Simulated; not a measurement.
# CCl: results and run times by method

CCl has 2 atoms, and is taken here with a charge of +1 and with spin multiplicity 3, which need not be its ground state. A run at the CCSDT(Q)/cc-pVTZ level (64 basis functions) needed 28 s, on one NVIDIA H100 GPU and 2 threads of an AMD EPYC 7R13 (Zen 3). Every run below took under a minute.

Neighbour distances: C–Cl 1.64 Å. Single points, run with an electronic-structure code.

| Method | Basis | Energy (hartree) | Correlation energy (hartree) | Wall time | Hardware | Notes |
| --- | --- | --- | --- | --- | --- | --- |
| PBE | 6-31G (22 functions) | −497.39681 | – | 1.2 s | 1 thread, Arm Neoverse V1 | unrestricted |
| r²SCAN | 6-31G (22 functions) | −497.58267 | – | 1.5 s | 1 thread, Arm Neoverse V1 | unrestricted |
| HF | 6-31G (22 functions) | −496.75217 | – | 0.18 s | 1 thread, Arm Neoverse V1 | unrestricted |
| B3LYP | 6-31G (22 functions) | −497.64112 | – | 0.51 s | 1 thread, Arm Neoverse V1 | unrestricted |
| PBE0 | 6-31G (22 functions) | −497.42862 | – | 0.51 s | 1 thread, Arm Neoverse V1 | unrestricted |
| ωB97M-V | 6-31G (22 functions) | −497.58773 | – | 2.3 s | 1 thread, Arm Neoverse V1 | unrestricted |
| PBE-QIDH | 6-31G (22 functions) | −497.26583 | – | 0.66 s | 1 thread, Arm Neoverse V1 | 6 frozen orbitals; unrestricted |
| RPA@PBE | 6-31G (22 functions) | −496.91585 | −0.18602 | 1.8 s | 1 thread, Arm Neoverse V1 | 6 frozen orbitals; unrestricted |
| MRCISD+Q(6,5) | 6-31G (22 functions) | −496.86408 | – | 1.9 s | 1 thread, Arm Neoverse V1 | frozen core; restricted open-shell |
| CCSD(T) | 6-31G (22 functions) | −496.86361 | −0.11144 | 1.0 s | 1 thread, Arm Neoverse V1 | 6 frozen orbitals; unrestricted |
| CCSD(T) | def2-QZVPP (127 functions) | −497.18934 | −0.32121 | 10 s | 4 threads, AMD EPYC 9B14 | 6 frozen orbitals; unrestricted |
| CCSDT | 6-31G (22 functions) | −496.86868 | −0.11651 | 33 s | 1 thread, Arm Neoverse V1 | no frozen orbitals; unrestricted; also forces |
| CCSDT(Q) | 6-31G (22 functions) | −496.86534 | −0.11317 | 4.2 s | 1 thread, Arm Neoverse V1 | 6 frozen orbitals; unrestricted |
| CCSDTQ | 6-31G (22 functions) | −496.86517 | −0.11299 | 43 s | 1 thread, Arm Neoverse V1 | 6 frozen orbitals; unrestricted |
| full CI | 6-31G (22 functions) | −496.86512 | – | 44 s | 1 thread, Arm Neoverse V1 | 6 frozen orbitals; restricted open-shell |

No ratio to PBE/6-31G is drawn for the higher levels, because of different hardware or settings or searches for a lower state. CCSDTQ/6-31G lies 1.56 millihartree below CCSD(T)/6-31G.

Neighbour distances: C–Cl 1.64 Å. Single points, computed with an electronic-structure code. Settings: cc-pVTZ (64 functions); unrestricted.

| Method | Energy (hartree) | Correlation energy (hartree) | Wall time | Hardware | Notes |
| --- | --- | --- | --- | --- | --- |
| PBE | −497.49236 | – | 2.1 s | 1 thread, AMD EPYC 7R13 (Zen 3) |  |
| CCSDT(Q) | −497.16060 | −0.30141 | 28 s | 1 × NVIDIA H100 + 2 threads, AMD EPYC 7R13 (Zen 3) | 6 frozen orbitals |

No ratio is drawn from the two times, since the runs differ in hardware.

The CCSDT(Q)/cc-pVTZ run was launched with `dft run in.yaml --threads 2 --pin off --events-out ev --progress --plain --max-ram 16896MiB --backend cuda --devices 0, --max-vram 18GiB`.

Each time is the wall time of a single run on a host shared with other jobs, which makes it rough. Other jobs may have used the GPU too. The times of the program are those of a development build of December 2026. Unless noted, its times include a search for a lower state from other starts. Results belong to these settings; their convergence is not shown here.
